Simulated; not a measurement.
# The cost of calculations on K3I2Br

The system is a crystal of composition K3I2Br. A run at the HSE06 level (6 atoms, 6×6×2 k mesh) took 2.3 min, on 4 threads of an Arm Neoverse V2.

Cell: 6 atoms, space group P-3m1, edges of 4.894, 4.894 and 12.016 Å, angles of 90°, 90° and 120°, 41.55 Å³ per atom. Single points with forces, stress and bands on a path, run with an electronic-structure code. Settings: a 6×6×2 k mesh; no spin polarisation.

| Method | Basis | Gap (eV) | Pressure (GPa) | Largest force (eV/Å) | Wall time | Hardware |
| --- | --- | --- | --- | --- | --- | --- |
| LDA | PAW, 420 eV | 3.48 | −1.5 | 0.014 | 3.9 s | 4 threads, Intel Xeon Platinum 8375C (Ice Lake) |
| PBE | PAW, 420 eV | 3.86 | 0.5 | 0.011 | 4.2 s | 2 threads, Arm Neoverse V2 |
| r²SCAN | PAW, 500 eV | 4.47 | 0.0 | 0.002 | 8.1 s | 4 threads, Intel Xeon Platinum 8375C (Ice Lake) |
| HF | PAW, 420 eV | 10.79 | 1.9 | 0.014 | 4.7 min | 4 threads, Intel Xeon Platinum 8375C (Ice Lake) |
| HSE06 | PAW, 420 eV | 4.86 | 0.3 | 0.012 | 2.3 min | 4 threads, Arm Neoverse V2 |
| PBE0 | PAW, 420 eV | 5.55 | 0.3 | 0.012 | 3.0 min | 4 threads, Intel Xeon Platinum 8375C (Ice Lake) |

With matching settings and hardware, PBE0 took about 46 times as long as LDA. No ratio to LDA is drawn for r²SCAN or HSE06, since the runs differ in hardware or settings. From PBE to HSE06 the gap goes from 3.86 to 4.86 eV.

Starting cell: 6 atoms, space group P-3m1, edges of 4.958, 4.958 and 12.187 Å, angles of 90°, 90° and 120°, 43.24 Å³ per atom. Relaxations of cell and atoms, run with an electronic-structure code. Settings: a 6×6×2 k mesh; no spin polarisation. Each one ran with 4 threads of an Intel Xeon Platinum 8375C (Ice Lake).

| Method | Basis | Relaxed volume (Å³/atom) | Gap (eV) | Wall time | Notes |
| --- | --- | --- | --- | --- | --- |
| LDA | PAW, 420 eV | 37.05 | 3.74 | 13 s |  |
| r²SCAN | PAW, 500 eV | 41.55 | 4.47 | 23 s | also fields on a grid |

No cost ratio is given, since the runs differ in settings.

The HSE06 run was launched with `dft run input.yaml --threads 4 --pin off --max-ram 4608MiB --backend cpu --events-out ev --progress --plain --runs-dir out`.

Each time is the wall time of a single run on a host shared with other jobs, which makes it rough. The times of the program are those of a development build of December 2026. Gaps are read on the k mesh, which can miss the band edges. The results hold for the settings shown, and need not be converged.
